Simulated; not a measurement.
# How long does CCSD(T) take for CH4SeSi?

CH4SeSi (SMILES C[SiH]=[Se]) has 7 atoms, and is taken here as neutral and with spin multiplicity 1. A run at the CCSD(T)/def2-TZVPP level (177 basis functions) took 39 s, on 2 threads of an Arm Neoverse V2. Every run below took under a minute.

Neighbour distances: Si–Se 2.08 Å, Si–C 1.85 Å, Si–H 1.49 Å, C–H 1.09 Å. Single points, run with an electronic-structure code. Settings: def2-TZVPP (177 functions). Each one ran with 2 threads of an Arm Neoverse V2.

| Method | Energy (hartree) | Correlation energy (hartree) | HOMO–LUMO gap (eV) | Wall time | Notes |
| --- | --- | --- | --- | --- | --- |
| PBE-D4 | −2731.04345 | – | – | 1.6 s |  |
| r²SCAN-D4 | −2731.54495 | – | – | 3.4 s |  |
| B3LYP-D4 | −2731.67559 | – | – | 2.4 s |  |
| PBE0-D4 | −2731.15417 | – | 4.45 | 2.4 s |  |
| ωB97M-V | −2731.42230 | – | – | 8.0 s |  |
| CCSD(T) | −2729.63370 | −0.61081 | – | 39 s | 15 frozen orbitals |

With matching settings and hardware, r²SCAN-D4 took about 2.2 times as long as PBE-D4, ωB97M-V about 5.2 times and CCSD(T) about 25 times.

The CCSD(T) run was launched with `dft run in.yaml --threads 2 --pin off --events-out ev --progress --plain --max-ram 4352MiB`.

Times are wall-clock times, each measured once on a host shared with other jobs, which makes it rough. The program was a development build of December 2026, and later builds may differ in speed. Unless noted, its times include a search for a lower state from other starts. Results belong to these settings; their convergence is not shown here.
